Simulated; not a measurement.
# The cost of calculations on C2H7NSn

C2H7NSn (SMILES NC[CH2][SnH]) has 11 atoms, and is taken here as neutral and with spin multiplicity 1. A run at the r²SCAN-D4/def2-SVP level (103 basis functions) took 2.2 s, on 2 threads of an Arm Neoverse V1. Every run below took under ten seconds.

Neighbour distances include: Sn–C 2.28 Å, C–N 1.45 Å, C–C 1.54 Å, Sn–H 1.82 Å. Single points, computed with an electronic-structure code. Each one ran with 2 threads of an Arm Neoverse V1.
- r²SCAN-D4 (def2-SVP, 103 functions; no search from other starts; core potential): 2.2 s; energy −349.32016 hartree, HOMO–LUMO gap 1.94 eV
- HF (STO-3G, 49 functions): 0.40 s; energy −6095.85028 hartree

No cost ratio is given, since the runs differ in settings.

The r²SCAN-D4/def2-SVP run was launched with `dft run input.yaml --threads 2 --pin off --max-ram 5220MiB --events-out events.jsonl --progress --plain --runs-dir runs`.

Each time is the wall time of a single run on a host shared with other jobs, which makes it rough. The program was a development build of December 2026, and later builds may differ in speed. Unless noted, its times include a search for a lower state from other starts. The results hold for the settings shown, and need not be converged.
